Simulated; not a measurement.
C2H3GaLi: results and run times by method

C2H3GaLi has 7 atoms, and is taken here with a charge of −1 and with spin multiplicity 1. A run at the CCSD(T)/def2-SVPD level (114 basis functions) took 9.3 s, on 2 threads of an Arm Neoverse V2.

Neighbour distances include: Ga–C 2.27 Å, Li–Ga 2.37 Å, C–C 1.25 Å, Li–C 2.09 Å. Single points, computed with an electronic-structure code. Each run used 2 threads of an Arm Neoverse V2.

Method   Basis                        Energy (hartree)  Correlation energy (hartree)  HOMO–LUMO gap (eV)  Wall time  Notes
PBE0     def2-TZVPD (172 functions)   −2009.99964       –                             2.54                3.9 s      also forces
MP2      def2-TZVPPD (201 functions)  −2008.74829       −0.61229                      –                   3.9 s      11 frozen orbitals
CCSD(T)  def2-SVPD (114 functions)    −2008.36217       −0.56827                      –                   9.3 s      11 frozen orbitals

No ratio to PBE0/def2-TZVPD is drawn for MP2/def2-TZVPPD or CCSD(T)/def2-SVPD, since the runs differ in settings.

The CCSD(T)/def2-SVPD run was launched with:
    dft run input.yaml --threads 2 --pin off --max-ram 4350MiB --events-out events.jsonl --progress --plain --runs-dir runs

Each time is the wall time of a single run on a shared host, where other jobs can slow it. The times of the program are those of a development build of December 2026. Unless noted, its times include a search for a lower state from other starts. The results hold for the settings shown, and need not be converged.
